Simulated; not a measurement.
# The cost of calculations on C3H5BSi

C3H5BSi has 10 atoms, and is taken here as neutral and with spin multiplicity 1. A run at the CCSD(T)/def2-TZVPP level (236 basis functions) took 5.4 min, on 2 threads of an AMD EPYC 7B13 (Zen 3). Every run below took under ten minutes.

Neighbour distances include: Si–C 1.76 to 1.96 Å, B–Si 2.29 Å, C–C 1.36 to 1.38 Å, B–C 1.42 to 1.66 Å. Single points, run with an electronic-structure code. Hardware for each run: 2 threads of an AMD EPYC 7B13 (Zen 3).

| Method | Basis | Energy (hartree) | Correlation energy (hartree) | HOMO–LUMO gap (eV) | Dipole (D) | Wall time | Notes |
| --- | --- | --- | --- | --- | --- | --- | --- |
| LDA | def2-TZVPP (236 functions) | −429.08201 | – | 4.10 | – | 1.6 s |  |
| BLYP-D4 | def2-TZVPP (236 functions) | −431.55524 | – | 4.02 | – | 2.8 s |  |
| B97M-V | def2-TZVPP (236 functions) | −431.55878 | – | 4.45 | – | 10 s |  |
| r²SCAN-D4 | def2-TZVPP (236 functions) | −431.49914 | – | 4.55 | 0.62 | 6.0 s | also forces |
| CAM-B3LYP-D4 | def2-TZVPP (236 functions) | −431.52678 | – | 8.01 | – | 4.4 s |  |
| HSE06-D4 | def2-TZVPP (236 functions) | −431.30022 | – | 5.11 | – | 4.0 s |  |
| PBE0-D4 | def2-TZVPP (236 functions) | −431.31600 | – | 5.87 | – | 3.5 s |  |
| PBE-QIDH | def2-TZVPP (236 functions) | −431.19411 | – | – | – | 7.0 s | 9 frozen orbitals |
| MP2 | def2-QZVPP (448 functions) | −430.81327 | −0.74214 | – | – | 25 s | 9 frozen orbitals |
| RPA@PBE | def2-TZVPP (236 functions) | −431.16809 | −1.16329 | – | – | 5.5 s | 9 frozen orbitals |
| CCSD(T) | def2-TZVPP (236 functions) | −430.82243 | −0.76649 | – | – | 5.4 min | 9 frozen orbitals |

At the same numerical settings on the same kind of machine, PBE-QIDH/def2-TZVPP took about 4.4 times as long as LDA/def2-TZVPP, RPA@PBE/def2-TZVPP about 3.4 times and CCSD(T)/def2-TZVPP about 200 times. No ratio to LDA/def2-TZVPP is drawn for r²SCAN-D4/def2-TZVPP or MP2/def2-QZVPP, since the runs differ in settings.

The CCSD(T)/def2-TZVPP run was launched with `dft run in.yaml --threads 2 --pin off --events-out ev --progress --plain --max-ram 4352MiB`.

Each time is the wall time of a single run on a shared host, where other jobs can slow it. The times of the program are those of a development build of December 2026. Unless noted, its times include a search for a lower state from other starts. Results belong to these settings; their convergence is not shown here.
